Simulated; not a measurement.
# How long does r²SCAN take for C3H9GeNO2?

C3H9GeNO2 (SMILES C[CH](OC=O)[GeH2][NH2]) has 16 atoms, and is taken here as neutral and with spin multiplicity 1. A run at the r²SCAN-D4/def2-SVP level (161 basis functions) needed 2.0 s, on 4 threads of an Arm Neoverse V2. Every run below took under ten seconds.

Neighbour distances include: Ge–N 1.81 Å, Ge–C 2.01 Å, C–O 1.20 to 1.44 Å, C–C 1.52 Å. Single points, run with an electronic-structure code. Hardware for each run: 4 threads of an Arm Neoverse V2.
- r²SCAN-D4 (def2-SVP, 161 functions; no search from other starts): 2.0 s; energy −2401.25783 hartree
- HF (STO-3G, 57 functions): 0.24 s; energy −2370.64769 hartree

No ratio is drawn from the two times, since the runs differ in settings.

The r²SCAN-D4/def2-SVP run was launched with `dft run input.yaml --threads 4 --pin off --max-ram 7830MiB --events-out events.jsonl --progress --plain --runs-dir runs`.

Times are wall-clock times, each measured once on a host shared with other jobs, which makes it rough. The times of the program are those of a development build of December 2026. Unless noted, its times include a search for a lower state from other starts. Results belong to these settings; their convergence is not shown here.
